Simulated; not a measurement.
CH7BSn at 3 levels of theory: results, times and hardware

CH7BSn (SMILES [BH3-][SnH+][CH3]) has 10 atoms, and is taken here as neutral and with spin multiplicity 1. A run at the CCSD(T)/def2-TZVP level (154 basis functions) needed 82 s, on 2 threads of an AMD EPYC (Zen 3).

Neighbour distances include: Sn–C 2.26 Å, B–Sn 2.41 Å, Sn–H 1.87 Å, C–H 1.09 Å. Single points, computed with an electronic-structure code. Hardware for each run: 2 threads of an AMD EPYC (Zen 3).

Method     Basis                    Energy (hartree)  Wall time  Notes
r²SCAN-D4  def2-SVP (89 functions)  −281.37663        3.6 s      no search from other starts; core potential
HF         STO-3G (44 functions)    −6029.08458       1.6 s

No ratio is drawn from the two times, since the runs differ in settings.

Another geometry was used too. Neighbour distances include: Sn–C 2.22 Å, B–Sn 2.27 Å, Sn–H 1.78 Å, C–H 1.11 Å. Single point, computed with an electronic-structure code. Settings: def2-TZVP (154 functions); core potential. CCSD(T) (6 frozen orbitals) took 82 s on 2 threads of an AMD EPYC (Zen 3). Result: energy −280.61392 hartree, correlation energy −0.67648 hartree.

The CCSD(T)/def2-TZVP run was launched with:
    dft run input.yaml --threads 2 --pin off --max-ram 4350MiB --events-out events.jsonl --progress --plain --runs-dir runs

Each time is the wall time of a single run on a shared host, where other jobs can slow it. The times of the program are those of a development build of December 2026. Unless noted, its times include a search for a lower state from other starts. The results hold for the settings shown, and need not be converged.
